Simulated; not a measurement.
BSiHOF at 2 levels of theory: results, times and hardware

BSiHOF (SMILES F[Si]1=[BH-]O1) has 5 atoms, and is taken here with a charge of −1 and with spin multiplicity 1. A run at the CCSD(T)/def2-SVPD level (98 basis functions) finished in 8.4 s, on 1 thread of an Intel Xeon 6975P-C (Granite Rapids).

Neighbour distances include: Si–F 1.76 Å, Si–O 1.92 Å, B–Si 2.00 Å, B–O 1.35 Å. Single points, run with an electronic-structure code. Each one ran with 1 thread of an Intel Xeon 6975P-C (Granite Rapids).

Method   Basis                        Energy (hartree)  Correlation energy (hartree)  Wall time  Notes
MP2      def2-TZVPPD (182 functions)  −489.38120        −0.71384                      3.9 s      8 frozen orbitals
CCSD(T)  def2-SVPD (98 functions)     −488.95434        −0.62229                      8.4 s      8 frozen orbitals

No cost ratio is given, since the runs differ in settings.

The CCSD(T)/def2-SVPD run was launched with:
    dft run input.yaml --threads 1 --pin off --max-ram 2610MiB --events-out events.jsonl --progress --plain --runs-dir runs

Times are wall-clock times, each measured once on a host shared with other jobs, which makes it rough. The program was a development build of December 2026, and later builds may differ in speed. Unless noted, its times include a search for a lower state from other starts. The results hold for the settings shown, and need not be converged.
